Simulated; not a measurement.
# The cost of calculations on BSiPH5

BSiPH5 has 8 atoms, and is taken here with a charge of +1 and with spin multiplicity 1. A run at the r²SCAN-D4/def2-SVP level (75 basis functions) finished in 0.80 s, on 1 thread of an Intel Xeon 6975P-C (Granite Rapids).

Neighbour distances: Si–P 2.22 Å, P–H 1.41 Å, B–H 1.16 to 1.19 Å. No bond of normal length joins BH3 and SiPH2, which come within 2.37 Å. Single points, computed with an electronic-structure code. Each run used 1 thread of an Intel Xeon 6975P-C (Granite Rapids).

| Method | Basis | Energy (hartree) | HOMO–LUMO gap (eV) | Wall time | Notes |
| --- | --- | --- | --- | --- | --- |
| r²SCAN-D4 | def2-SVP (75 functions) | −657.99696 | 2.29 | 0.80 s | no search from other starts |
| HF | STO-3G (28 functions) | −649.51932 | – | 0.10 s |  |

No cost ratio is given, since the runs differ in settings.

The r²SCAN-D4/def2-SVP run was launched with `dft run input.yaml --threads 1 --pin off --max-ram 2610MiB --events-out events.jsonl --progress --plain --runs-dir runs`.

Times are wall-clock times, each measured once on a shared host, where other jobs can slow it. The times of the program are those of a development build of December 2026. Unless noted, its times include a search for a lower state from other starts. The results hold for the settings shown, and need not be converged.
